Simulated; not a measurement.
# Timings for C5H4FNSi: r²SCAN, CCSD(T) and more

C5H4FNSi (SMILES N#CC1=CC=C[SiH]1F) has 12 atoms, and is taken here as neutral and with spin multiplicity 1. A run at the CCSD(T)/def2-SVP level (136 basis functions) finished in 85 s, on 2 threads of an AMD EPYC (Zen 3). Every run below took under five minutes.

Neighbour distances include: Si–F 1.63 Å, Si–C 1.87 to 1.89 Å, C–N 1.16 Å, C–C 1.35 to 1.48 Å. Single points, run with an electronic-structure code. Each one ran with 2 threads of an AMD EPYC (Zen 3).

| Method | Basis | Energy (hartree) | Correlation energy (hartree) | Wall time | Notes |
| --- | --- | --- | --- | --- | --- |
| MP2 | def2-TZVPP (315 functions) | −635.97993 | −1.31384 | 37 s | 12 frozen orbitals |
| CCSD(T) | def2-SVP (136 functions) | −635.29900 | −1.14619 | 85 s | 12 frozen orbitals |

No cost ratio is given, since the runs differ in settings.

Another geometry was used too. Neighbour distances include: Si–F 1.61 Å, Si–C 1.89 to 1.90 Å, C–N 1.15 Å, C–C 1.34 to 1.45 Å. Single point, run with an electronic-structure code. Settings: def2-SVP (136 functions); no search from other starts. r²SCAN-D4 took 5.1 s on 2 threads of an AMD EPYC (Zen 3). Result: energy −636.46677 hartree, HOMO–LUMO gap 2.85 eV.

The CCSD(T)/def2-SVP run was launched with `dft run input.yaml --threads 2 --pin off --max-ram 5220MiB --events-out events.jsonl --progress --plain --runs-dir runs`.

Times are wall-clock times, each measured once on a host shared with other jobs, which makes it rough. The times of the program are those of a development build of December 2026. Unless noted, its times include a search for a lower state from other starts. The results hold for the settings shown, and need not be converged.
